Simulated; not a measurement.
# What PBE and CCSD(T) cost for CH3Cl2Si

CH3Cl2Si has 7 atoms, and is taken here with a charge of +1 and with spin multiplicity 1. A run at the CCSD(T)/def2-TZVPP level (199 basis functions) finished in 58 s, on 2 threads of an Arm Neoverse V2.

Neighbour distances: Si–Cl 1.96 Å, Si–C 1.81 Å, C–H 1.09 to 1.10 Å. Single points, run with an electronic-structure code. Settings: def2-TZVPP (199 functions). Hardware for each run: 2 threads of an Arm Neoverse V2.

| Method | Energy (hartree) | Correlation energy (hartree) | HOMO–LUMO gap (eV) | Wall time | Notes |
| --- | --- | --- | --- | --- | --- |
| PBE-D4 | −1249.08985 | – | – | 2.0 s |  |
| r²SCAN-D4 | −1249.55451 | – | – | 4.3 s |  |
| B3LYP-D4 | −1249.72115 | – | – | 2.8 s |  |
| PBE0-D4 | −1249.19523 | – | 7.28 | 2.9 s |  |
| ωB97M-V | −1249.57830 | – | – | 9.5 s |  |
| CCSD(T) | −1248.14996 | −0.72325 | – | 58 s | 16 frozen orbitals |

At the same numerical settings on the same kind of machine, r²SCAN-D4 took about 2.2 times as long as PBE-D4, ωB97M-V about 4.8 times and CCSD(T) about 29 times.

The CCSD(T) run was launched with `dft run in.yaml --threads 2 --pin off --events-out ev --progress --plain --max-ram 4352MiB`.

Times are wall-clock times, each measured once on a shared host, where other jobs can slow it. The times of the program are those of a development build of December 2026. Unless noted, its times include a search for a lower state from other starts. Results belong to these settings; their convergence is not shown here.
